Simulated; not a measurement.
# The cost of calculations on NaH2Te

NaH2Te has 4 atoms, and is taken here with a charge of +1 and with spin multiplicity 1. A run at the CCSD(T)/def2-TZVPPD level (128 basis functions) took 16 s, on 2 threads of an Arm Neoverse V2. Every run below took under a minute.

Neighbour distances: Na–Te 3.11 Å, Te–H 1.66 Å. Single points, run with an electronic-structure code. Settings: core potential. Hardware for each run: 2 threads of an Arm Neoverse V2.

| Method | Basis | Energy (hartree) | Correlation energy (hartree) | HOMO–LUMO gap (eV) | Wall time | Notes |
| --- | --- | --- | --- | --- | --- | --- |
| PBE-D4 | def2-TZVPPD (128 functions) | −431.19412 | – | – | 1.3 s |  |
| revPBE-D4 | def2-TZVPPD (128 functions) | −431.33206 | – | – | 1.4 s |  |
| B97M-V | def2-TZVPPD (128 functions) | −431.27384 | – | – | 6.0 s |  |
| r²SCAN-D4 | def2-TZVPPD (128 functions) | −431.39607 | – | – | 2.7 s |  |
| B3LYP-D4 | def2-TZVPPD (128 functions) | −431.42939 | – | – | 1.9 s |  |
| HSE06-D4 | def2-TZVPPD (128 functions) | −431.22285 | – | – | 2.1 s |  |
| PBE0-D4 | def2-TZVPPD (128 functions) | −431.22999 | – | 5.94 | 1.6 s |  |
| B2PLYP | def2-TZVPPD (128 functions) | −431.07399 | – | – | 3.2 s | 5 frozen orbitals |
| MP2 | def2-QZVPPD (215 functions) | −430.67920 | −0.82323 | – | 3.6 s | 5 frozen orbitals |
| CCSD(T) | def2-TZVPPD (128 functions) | −430.49458 | −0.64713 | – | 16 s | 5 frozen orbitals |

At the same numerical settings on the same kind of machine, PBE0-D4/def2-TZVPPD took about 1.2 times as long as PBE-D4/def2-TZVPPD, B2PLYP/def2-TZVPPD about 2.4 times and CCSD(T)/def2-TZVPPD about 12 times. No ratio to PBE-D4/def2-TZVPPD is drawn for MP2/def2-QZVPPD, since the runs differ in settings.

The CCSD(T)/def2-TZVPPD run was launched with `dft run in.yaml --threads 2 --pin off --events-out ev --progress --plain --max-ram 5222MiB`.

Times are wall-clock times, each measured once on a shared host, where other jobs can slow it. The program was a development build of December 2026, and later builds may differ in speed. Unless noted, its times include a search for a lower state from other starts. The results hold for the settings shown, and need not be converged.
